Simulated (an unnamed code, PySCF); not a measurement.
# What CCSD(T) cost for C5H12O

C5H12O (SMILES CCC(O)CC) has 18 atoms, and is taken here as neutral and with spin multiplicity 1. A run at the CCSD(T)/def2-TZVPP level (354 basis functions) finished in 19 s in the unnamed code, on one NVIDIA H100 GPU and 2 threads of an AMD EPYC 7R13 (Zen 3).

Neighbour distances: C–O 1.42 Å, C–C 1.52 Å, O–H 0.96 Å, C–H 1.09 to 1.10 Å. Single points, computed with the unnamed code. Each one ran with one NVIDIA H100 GPU and 2 threads of an AMD EPYC 7R13 (Zen 3).

| Method | Basis | Energy (hartree) | Correlation energy (hartree) | HOMO–LUMO gap (eV) | Dipole (D) | Wall time | Notes |
| --- | --- | --- | --- | --- | --- | --- | --- |
| LDA | def2-TZVPP (354 functions) | −270.66731 | – | 6.24 | – | 4.7 s |  |
| BLYP-D4 | def2-TZVPP (354 functions) | −272.97877 | – | 6.17 | – | 4.1 s |  |
| B97M-V | def2-TZVPP (354 functions) | −273.07487 | – | 6.94 | – | 7.5 s |  |
| r²SCAN-D4 | def2-TZVPP (354 functions) | −272.93047 | – | 7.28 | 1.52 | 6.0 s | also forces |
| HSE06-D4 | def2-TZVPP (354 functions) | −272.75854 | – | 7.92 | – | 5.5 s |  |
| PBE0-D4 | def2-TZVPP (354 functions) | −272.77561 | – | 8.70 | – | 5.5 s |  |
| r²SCANh-D4 | def2-TZVPP (354 functions) | −272.92040 | – | 8.13 | – | 5.5 s |  |
| B2PLYP | def2-TZVPP (354 functions) | −272.84777 | – | – | – | 3.8 s | 6 frozen orbitals |
| MP2 | def2-QZVPP (702 functions) | −272.50975 | −1.19904 | – | – | 9.0 s | 6 frozen orbitals |
| RPA@PBE | def2-TZVPP (354 functions) | −273.09960 | −1.86014 | – | – | 4.5 s | 6 frozen orbitals |
| CCSD(T) | def2-TZVPP (354 functions) | −272.52674 | −1.22886 | – | – | 19 s | 6 frozen orbitals |

No ratio to LDA/def2-TZVPP is drawn for the higher levels, because of different settings or a GPU on a shared host.

Neighbour distances: C–O 1.42 Å, C–C 1.52 Å, O–H 0.96 Å, C–H 1.09 to 1.10 Å. Single points, computed with PySCF 2.14.0. Settings: 6-31G* (108 functions). Hardware for each run: 1 thread of an Intel Xeon at 2.7 GHz.

| Method | Energy (hartree) | Correlation energy (hartree) | HOMO–LUMO gap (eV) | Dipole (D) | Notes |
| --- | --- | --- | --- | --- | --- |
| PBE | −272.59930 | – | 7.01 | 1.46 |  |
| r²SCAN | −272.79837 | – | 7.99 | 1.53 |  |
| B3LYP | −272.97571 | – | 9.08 | 1.53 |  |
| CCSD(T) | −272.10443 | −0.92298 | – | – | 6 frozen orbitals |

The CCSD(T)/def2-TZVPP run was launched with `dft run in.yaml --threads 2 --pin off --events-out ev --progress --plain --max-ram 22528MiB --backend cuda --devices 0, --max-vram 18GiB`.

Each time is the wall time of a single run on a shared host, where other jobs can slow it. Other jobs may have used the GPU too. The unnamed code was a development build of December 2026, and later builds may differ in speed. Unless noted, its times include a search for a lower state from other starts. Results belong to these settings; their convergence is not shown here.
